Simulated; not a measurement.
# C10H10Cl2Hf: results and run times by method

C10H10Cl2Hf (SMILES [Cl][Hf]12345678([Cl])([CH]9[CH]1[CH]2[CH]3[CH]94)[CH]1[CH]5[CH]6[CH]7[CH]18) has 23 atoms, and is taken here as neutral and with spin multiplicity 1. A run at the CCSD(T)/def2-TZVPP level (590 basis functions) took 86 s, on one NVIDIA H100 GPU and 11 threads of an AMD EPYC 7R13 (Zen 3). Every run below took under five minutes.

Neighbour distances: Hf–Cl 2.41 Å, Hf–C 2.50 to 2.54 Å, C–C 1.40 to 1.42 Å, C–H 1.08 Å. Single points, computed with an electronic-structure code. Settings: core potential. Each run used one NVIDIA H100 GPU and 11 threads of an AMD EPYC 7R13 (Zen 3).

| Method | Basis | Energy (hartree) | Correlation energy (hartree) | HOMO–LUMO gap (eV) | Dipole (D) | Wall time | Notes |
| --- | --- | --- | --- | --- | --- | --- | --- |
| BLYP-D4 | def2-TZVPP (590 functions) | −1355.72119 | – | 3.59 | – | 3.4 s |  |
| revPBE-D4 | def2-TZVPP (590 functions) | −1355.73540 | – | 3.66 | – | 3.7 s |  |
| B97M-V | def2-TZVPP (590 functions) | −1355.70997 | – | 4.06 | – | 6.0 s |  |
| r²SCAN-D4 | def2-TZVPP (590 functions) | −1355.65300 | – | 3.98 | 4.27 | 4.5 s | also forces |
| HSE06-D4 | def2-TZVPP (590 functions) | −1355.10858 | – | 4.74 | – | 3.6 s |  |
| LC-ωPBE | def2-TZVPP (590 functions) | −1355.38824 | – | 10.10 | – | 4.8 s |  |
| PBE0-D4 | def2-TZVPP (590 functions) | −1355.14935 | – | 5.50 | – | 6.0 s |  |
| PBE-QIDH | def2-TZVPP (590 functions) | −1354.83778 | – | – | – | 5.5 s | 20 frozen orbitals |
| MP2 | def2-QZVPP (1091 functions) | −1353.94096 | −2.54520 | – | – | 9.5 s | 20 frozen orbitals |
| RPA@PBE | def2-TZVPP (590 functions) | −1354.88200 | −3.65813 | – | – | 6.0 s | 20 frozen orbitals |
| CCSD(T) | def2-TZVPP (590 functions) | −1353.87234 | −2.51781 | – | – | 86 s | 20 frozen orbitals |

No ratio to BLYP-D4/def2-TZVPP is drawn for the higher levels, because of different settings or a GPU on a shared host.

The CCSD(T)/def2-TZVPP run was launched with `dft run in.yaml --threads 11 --pin off --events-out ev --progress --plain --max-ram 174080MiB --backend cuda --devices 0, --max-vram 75GiB`.

Times are wall-clock times, each measured once on a host shared with other jobs, which makes it rough. The times of the program are those of a development build of December 2026. Unless noted, its times include a search for a lower state from other starts. The results hold for the settings shown, and need not be converged.
